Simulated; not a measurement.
# The cost of calculations on C4H8FNSi

C4H8FNSi (SMILES FC1=CN([SiH3])CC1) has 15 atoms, and is taken here as neutral and with spin multiplicity 1. A run at the r²SCAN-D4/def2-SVP level (142 basis functions) finished in 1.9 s, on 4 threads of an Arm Neoverse V1. Every run below took under ten seconds.

Neighbour distances include: Si–N 1.72 Å, C–F 1.35 Å, C–N 1.38 to 1.46 Å, C–C 1.33 to 1.54 Å. Single points, computed with an electronic-structure code. Each run used 4 threads of an Arm Neoverse V1.
- r²SCAN-D4 (def2-SVP, 142 functions; no search from other starts): 1.9 s; energy −600.77946 hartree
- HF (STO-3G, 47 functions): 0.18 s; energy −591.65992 hartree

No cost ratio is given, since the runs differ in settings.

The r²SCAN-D4/def2-SVP run was launched with `dft run input.yaml --threads 4 --pin off --max-ram 7830MiB --events-out events.jsonl --progress --plain --runs-dir runs`.

Times are wall-clock times, each measured once on a host shared with other jobs, which makes it rough. The times of the program are those of a development build of December 2026. Unless noted, its times include a search for a lower state from other starts. Results belong to these settings; their convergence is not shown here.
